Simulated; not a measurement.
# B2SiHCl at 2 levels of theory: results, times and hardware

B2SiHCl (SMILES ClB1B[Si]1) has 5 atoms, and is taken here as neutral and with spin multiplicity 1. A run at the CCSD(T)/def2-TZVPP level (160 basis functions) finished in 29 s, on 1 thread of an Intel Xeon Platinum 8488C (Sapphire Rapids).

Neighbour distances: B–Cl 1.73 Å, B–Si 1.95 to 2.16 Å, B–B 1.50 Å, B–H 1.20 Å. Single points, run with an electronic-structure code. Hardware for each run: 1 thread of an Intel Xeon Platinum 8488C (Sapphire Rapids).
- PBE0 (def2-TZVPD, 172 functions; also forces): 5.1 s; energy −799.60649 hartree, HOMO–LUMO gap 3.57 eV, dipole 1.03 D
- CCSD(T) (def2-TZVPP, 160 functions; 12 frozen orbitals): 29 s; energy −798.87421 hartree, correlation energy −0.55980 hartree

No cost ratio is given, since the runs differ in settings.

The CCSD(T)/def2-TZVPP run was launched with `dft run input.yaml --threads 1 --pin off --max-ram 2610MiB --events-out events.jsonl --progress --plain --runs-dir runs`.

Times are wall-clock times, each measured once on a host shared with other jobs, which makes it rough. The program was a development build of December 2026, and later builds may differ in speed. Unless noted, its times include a search for a lower state from other starts. Results belong to these settings; their convergence is not shown here.
